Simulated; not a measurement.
C3H10OSSi at 3 levels of theory: results, times and hardware

C3H10OSSi (SMILES COC[SiH](C)S) has 16 atoms, and is taken here as neutral and with spin multiplicity 1. A run at the CCSD(T)/def2-SVP level (142 basis functions) finished in 13 s, on 2 threads of an Intel Xeon 6975P-C (Granite Rapids). Every run below took under a minute.

Neighbour distances include: Si–S 2.17 Å, Si–C 1.88 to 1.91 Å, C–O 1.40 to 1.41 Å, S–H 1.36 Å. Single points, computed with an electronic-structure code. Each one ran with 2 threads of an Intel Xeon 6975P-C (Granite Rapids).

Method   Basis                       Energy (hartree)  Correlation energy (hartree)  Wall time  Notes
MP2      def2-TZVPP (348 functions)  −881.94499        −1.06707                      8.7 s      14 frozen orbitals
CCSD(T)  def2-SVP (142 functions)    −881.36190        −0.94826                      13 s       14 frozen orbitals

No ratio is drawn from the two times, since the runs differ in settings.

Another geometry was used too. Neighbour distances include: Si–S 2.15 Å, Si–C 1.89 to 1.92 Å, C–O 1.40 to 1.42 Å, S–H 1.33 Å. Single point, run with an electronic-structure code. Settings: def2-SVP (142 functions); no search from other starts. r²SCAN-D4 took 1.6 s on 2 threads of an Intel Xeon 6975P-C (Granite Rapids). Result: energy −882.73807 hartree, HOMO–LUMO gap 6.27 eV.

The CCSD(T)/def2-SVP run was launched with:
    dft run input.yaml --threads 2 --pin off --max-ram 5220MiB --events-out events.jsonl --progress --plain --runs-dir runs

Each time is the wall time of a single run on a shared host, where other jobs can slow it. The times of the program are those of a development build of December 2026. Unless noted, its times include a search for a lower state from other starts. The results hold for the settings shown, and need not be converged.
